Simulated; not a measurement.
# C2H3FSi at 12 levels of theory: results, times and hardware

C2H3FSi (SMILES F[SiH]1C=C1) has 7 atoms, and is taken here as neutral and with spin multiplicity 1. A run at the CCSD(T)/def2-TZVPP level (177 basis functions) finished in 12 s, on 2 threads of an Intel Xeon 6975P-C (Granite Rapids). Every run below took under a minute.

Neighbour distances include: Si–F 1.60 Å, Si–C 1.78 Å, C–C 1.35 Å, Si–H 1.47 Å. Single points, computed with an electronic-structure code. Hardware for each run: 2 threads of an Intel Xeon 6975P-C (Granite Rapids).

| Method | Basis | Energy (hartree) | Correlation energy (hartree) | HOMO–LUMO gap (eV) | Dipole (D) | Wall time | Notes |
| --- | --- | --- | --- | --- | --- | --- | --- |
| BLYP-D4 | def2-TZVPP (177 functions) | −467.39536 | – | 4.91 | – | 1.0 s |  |
| revPBE-D4 | def2-TZVPP (177 functions) | −467.32458 | – | 4.91 | – | 1.0 s |  |
| B97M-V | def2-TZVPP (177 functions) | −467.32475 | – | 5.53 | – | 3.4 s |  |
| r²SCAN-D4 | def2-TZVPP (177 functions) | −467.31518 | – | 5.37 | 1.49 | 1.9 s | also forces |
| HF | aug-cc-pVDZ (123 functions) | −465.85632 | – | – | – | 0.40 s |  |
| HSE06-D4 | def2-TZVPP (177 functions) | −467.10239 | – | 6.42 | – | 1.4 s |  |
| LC-ωPBE | def2-TZVPP (177 functions) | −467.22318 | – | 12.29 | – | 1.3 s |  |
| PBE0-D4 | def2-TZVPP (177 functions) | −467.11778 | – | 7.20 | – | 1.4 s |  |
| B2PLYP | def2-TZVPP (177 functions) | −467.18676 | – | – | – | 2.4 s | 8 frozen orbitals |
| MP2 | def2-QZVPP (331 functions) | −466.67932 | −0.72659 | – | – | 8.0 s | 8 frozen orbitals |
| RPA@PBE | def2-TZVPP (177 functions) | −466.96941 | −1.08035 | – | – | 2.1 s | 8 frozen orbitals |
| CCSD(T) | def2-TZVPP (177 functions) | −466.65965 | −0.72430 | – | – | 12 s | 8 frozen orbitals |

With matching settings and hardware, B2PLYP/def2-TZVPP took about 2.4 times as long as BLYP-D4/def2-TZVPP, RPA@PBE/def2-TZVPP about 2.1 times and CCSD(T)/def2-TZVPP about 12 times. No ratio to BLYP-D4/def2-TZVPP is drawn for r²SCAN-D4/def2-TZVPP or MP2/def2-QZVPP, since the runs differ in settings.

The CCSD(T)/def2-TZVPP run was launched with `dft run in.yaml --threads 2 --pin off --events-out ev --progress --plain --max-ram 4352MiB`.

Times are wall-clock times, each measured once on a host shared with other jobs, which makes it rough. The times of the program are those of a development build of December 2026. Unless noted, its times include a search for a lower state from other starts. The results hold for the settings shown, and need not be converged.
